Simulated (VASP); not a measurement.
TcGa at 3 levels of theory: results, times and hardware

The system is a crystal of composition TcGa. A run at the r²SCAN level (2 atoms, 9×9×6 k mesh) took 92 s in VASP, with 1 MPI rank on an Intel Xeon (Emerald Rapids). Every run below took under five minutes.

Cell: 2 atoms, space group P-6m2, edges of 2.859, 2.859 and 4.076 Å, angles of 90°, 90° and 120°, 14.43 Å³ per atom. Single points with forces and stress, run with VASP 6.6.1. Settings: no spin polarisation.

Method  Basis                      k mesh   Gap (eV)  Pressure (GPa)  Wall time  Hardware                                 Notes
LDA     PAW (Ga_d, Tc_pv), 500 eV  12×12×7  none      −6.8            74 s       1 MPI rank, AMD EPYC 7R13 (Zen 3)
PBEsol  PAW (Ga_d, Tc_pv), 500 eV  9×9×6    none      −2.9            22 s       1 MPI rank, Intel Xeon (Emerald Rapids)  also fields on a grid
r²SCAN  PAW (Ga_d, Tc_pv), 550 eV  9×9×6    none      0.1             92 s       1 MPI rank, Intel Xeon (Emerald Rapids)  also fields on a grid

No ratio to LDA is drawn for r²SCAN, since the runs differ in hardware and settings. The time of r²SCAN includes a first step with PBE, which took 20 s.

Each step of the r²SCAN run was launched with:
    mpirun -np 1 vasp_std > vasp.out

Each time is the wall time of a single run on a host shared with other jobs, which makes it rough. Results belong to these settings; their convergence is not shown here.
